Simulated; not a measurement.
# Timings for SnI2: PBE, MP2 and more

SnI2 has 3 atoms, and is taken here with a charge of +1 and with spin multiplicity 2. A run at the MP2/def2-QZVPP level (234 basis functions) needed 40 s, on 4 threads of an Intel Xeon Platinum 8259CL (Cascade Lake). Every run below took under five minutes.

Neighbour distances: Sn–I 2.64 Å. Single points, computed with an electronic-structure code. Settings: unrestricted; core potential. Hardware for each run: 4 threads of an Intel Xeon Platinum 8259CL (Cascade Lake).

| Method | Basis | Energy (hartree) | Correlation energy (hartree) | Wall time | Notes |
| --- | --- | --- | --- | --- | --- |
| LDA | def2-TZVPP | −808.35321 | – | 7.8 s |  |
| PBE-D4 | def2-TZVPP | −809.50220 | – | 14 s |  |
| r²SCAN-D4 | def2-TZVPP | −809.82972 | – | 25 s |  |
| B3LYP-D4 | def2-TZVPP | −809.78508 | – | 5.5 s |  |
| PBE0-D4 | def2-SVP (78 functions) | −809.52258 | – | 3.0 s |  |
| ωB97M-V | def2-TZVPP | −809.42565 | – | 16 s |  |
| B2PLYP | def2-TZVPP | −808.97195 | – | 12 s | 12 frozen orbitals |
| MP2 | def2-QZVPP (234 functions) | −808.31185 | −1.81185 | 40 s | 12 frozen orbitals |
| CCSD(T) | def2-TZVPP | −807.72157 | −1.22613 | 68 s | 12 frozen orbitals |

No ratio to PBE-D4/def2-TZVPP is drawn for the higher levels, because of different settings or searches for a lower state.

The MP2/def2-QZVPP run was launched with `dft run input.yaml --threads 4 --pin off --max-ram 10240MiB --backend cpu --events-out ev --progress --plain --runs-dir out`.

Times are wall-clock times, each measured once on a host shared with other jobs, which makes it rough. The times of the program are those of a development build of December 2026. Unless noted, its times include a search for a lower state from other starts. Results belong to these settings; their convergence is not shown here.
